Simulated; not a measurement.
C7H14: results and run times by method

C7H14 has 21 atoms, and is taken here with a charge of +1 and with spin multiplicity 2. A run at the CCSD(T)/def2-TZVPP level (413 basis functions) took 8.3 min, on one NVIDIA H100 GPU and 2 threads of an AMD EPYC 7R13 (Zen 3). Every run below took under ten minutes.

Neighbour distances: C–C 1.33 to 1.53 Å, C–H 1.08 to 1.10 Å. Single points, computed with an electronic-structure code. Settings: unrestricted. Each one ran with one NVIDIA H100 GPU and 2 threads of an AMD EPYC 7R13 (Zen 3).

Method     Basis                       Energy (hartree)  Correlation energy (hartree)  Wall time  Notes
PBE-D4     def2-TZVPP (413 functions)  −274.55206        –                             16 s
r²SCAN-D4  def2-TZVPP (413 functions)  −274.76376        –                             16 s
B3LYP-D4   def2-TZVPP (413 functions)  −274.97036        –                             12 s
PBE0-D4    def2-TZVPP (413 functions)  −274.60073        –                             11 s
ωB97M-V    def2-TZVPP (413 functions)  −274.76963        –                             19 s
B2PLYP     def2-TZVPP (413 functions)  −274.65960        –                             11 s       7 frozen orbitals
MP2        def2-QZVPP (819 functions)  −274.26482        −1.22231                      16 s       7 frozen orbitals
CCSD(T)    def2-TZVPP (413 functions)  −274.31009        −1.28052                      8.3 min    7 frozen orbitals

No ratio to PBE-D4/def2-TZVPP is drawn for the higher levels, because of different settings or searches for a lower state.

The CCSD(T)/def2-TZVPP run was launched with:
    dft run in.yaml --threads 2 --pin off --events-out ev --progress --plain --max-ram 32768MiB --backend cuda --devices 0, --max-vram 18GiB

Each time is the wall time of a single run on a host shared with other jobs, which makes it rough. Other jobs may have used the GPU too. The times of the program are those of a development build of December 2026. Unless noted, its times include a search for a lower state from other starts. The results hold for the settings shown, and need not be converged.
